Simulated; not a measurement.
# Ru2Al5: results and run times by method

Ru2Al5 has 7 atoms, and is taken here with a charge of −1 and with spin multiplicity 1. A run at the CCSD(T)/def2-SVPD level (188 basis functions) needed 8.6 min, on 4 threads of an Intel Xeon at 2.5 GHz, building on an earlier run.

Neighbour distances: Ru–Ru 2.48 Å, Ru–Al 2.38 to 2.54 Å, Al–Al 2.81 to 2.93 Å. Single points, run with an electronic-structure code. Settings: no search from other starts. Each run used 4 threads of an Intel Xeon at 2.5 GHz.

| Method | Basis | Energy (hartree) | Correlation energy (hartree) | HOMO–LUMO gap (eV) | Wall time | Notes |
| --- | --- | --- | --- | --- | --- | --- |
| PBE-D4 | def2-TZVPD (295 functions) | −1401.63476 | – | 0.47 | 13 s | core potential; started from an earlier run; also forces |
| B97M-V | def2-TZVPD (295 functions) | −1401.84592 | – | 0.62 | 42 s | core potential; started from an earlier run |
| r²SCAN-D4 | def2-TZVPD (295 functions) | −1402.13963 | – | 0.68 | 23 s | core potential; started from an earlier run |
| HF | STO-3G (99 functions) | −9989.87818 | – | 5.82 | 23 s |  |
| PBE0-D4 | def2-TZVPD (295 functions) | −1401.57941 | – | 2.02 | 30 s | core potential; started from an earlier run |
| r²SCANh-D4 | def2-TZVPD (295 functions) | −1402.06319 | – | 1.31 | 39 s | core potential; started from an earlier run |
| ωB97X-V | def2-TZVPD (295 functions) | −1401.76827 | – | 5.21 | 3.6 min | core potential; started from an earlier run |
| MP2 | def2-TZVPD (295 functions) | −1399.46059 | −1.74771 | – | 2.5 min | 25 frozen orbitals; core potential; started from an earlier run |
| CCSD(T) | def2-SVPD (188 functions) | −1398.66713 | −1.42029 | – | 8.6 min | 25 frozen orbitals; core potential; started from an earlier run |

No ratio to PBE-D4/def2-TZVPD is drawn for the higher levels, since the runs differ in settings. The highest filled level lies above zero in at least one run, where the extra charge is then held only by the finite basis. The T1 diagnostic reaches 0.080, so coupled cluster is less dependable here than usual.

The CCSD(T)/def2-SVPD run was launched with `dft run in.yaml --threads 4 --pin off --events-out ev --progress --plain --max-ram 4787MiB`.

Each time is the wall time of a single run on a shared host, where other jobs can slow it. The times of the program are those of a development build of December 2026. Results belong to these settings; their convergence is not shown here.
